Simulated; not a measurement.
# Timings for CoGa63O95: PBE and r²SCAN

The system is a supercell of composition CoGa63O95 with a charge of −1 per cell. A run at the r²SCAN level (159 atoms, 1×1×1 k mesh) finished in 56 s, on one NVIDIA H100 GPU and 4 threads of an AMD EPYC 7R13 (Zen 3). Every run below took under a minute.

Cell: 159 atoms, edges of 12.456, 12.333 and 11.754 Å, angles of 90°, 103.7° and 90°, 11.03 Å³ per atom. Single points with forces, run with an electronic-structure code. Settings: a 1×1×1 k mesh; spin-polarised; total moment held. Each run used one NVIDIA H100 GPU and 4 threads of an AMD EPYC 7R13 (Zen 3).
- PBE (plane waves to 420 eV with PAW (an earlier set); started from an earlier run): 28 s; gap 0.25 eV, largest force 0.028 eV/Å, net moment 1.00 μB
- r²SCAN (plane waves to 500 eV with PAW (an earlier set)): 56 s; gap 0.70 eV, net moment 1.00 μB

No cost ratio is given, since the runs differ in settings.

Each time is the wall time of a single run on a host shared with other jobs, which makes it rough. Other jobs may have used the GPU too. The times of the program are those of a development build of December 2026. With spin, its times can include a search for a lower state. Gaps lie between the cell's highest filled and lowest empty level on the k mesh. Some runs may not have reached the lowest state. The results hold for the settings shown, and need not be converged.
